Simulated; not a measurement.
# What PBEsol and HSE06 cost for In15GaAs16

The system is a periodic cell of composition In15GaAs16. A run at the HSE06 level (64 atoms, 1×1×1 k mesh) needed 1.8 min, on one NVIDIA H100 GPU and 4 threads of an AMD EPYC 7R13 (Zen 3). Every run below took under five minutes.

Cell: 64 atoms, edges of 12.119 Å, angles of 90°, 27.81 Å³ per atom. Single point with forces, populations and analysis of states, run with an electronic-structure code. Settings: plane waves to 420 eV with PAW; a 1×1×1 k mesh; no spin polarisation. HSE06 took 1.8 min on one NVIDIA H100 GPU and 4 threads of an AMD EPYC 7R13 (Zen 3). Result: gap 0.50 eV, largest force 0.078 eV/Å.

Starting cell: 64 atoms, edges of 12.123 Å, angles of 90°, 27.84 Å³ per atom. Relaxation of the atoms and part of the cell, computed with an electronic-structure code. Further output: populations. Settings: plane waves to 420 eV with PAW; a 1×1×1 shifted k mesh; no spin polarisation; symmetry off. PBEsol took 29 s on one NVIDIA H100 GPU and 4 threads of an AMD EPYC 7R13 (Zen 3). Result: relaxed volume 27.81 Å³/atom, gap 1.05 eV.

A busy host probably lengthened the run of PBEsol.

The HSE06 run was launched with `dft run in.yaml --threads 4 --pin off --max-ram 61750MiB --runs-dir r --events-out ev --progress --plain --backend cuda --devices 0, --max-vram 37GiB`.

Each time is the wall time of a single run on a host shared with other jobs, which makes it rough. Other jobs may have used the GPU too. The program was a development build of December 2026, and later builds may differ in speed. Gaps are read on the k mesh, which can miss the band edges. The results hold for the settings shown, and need not be converged.
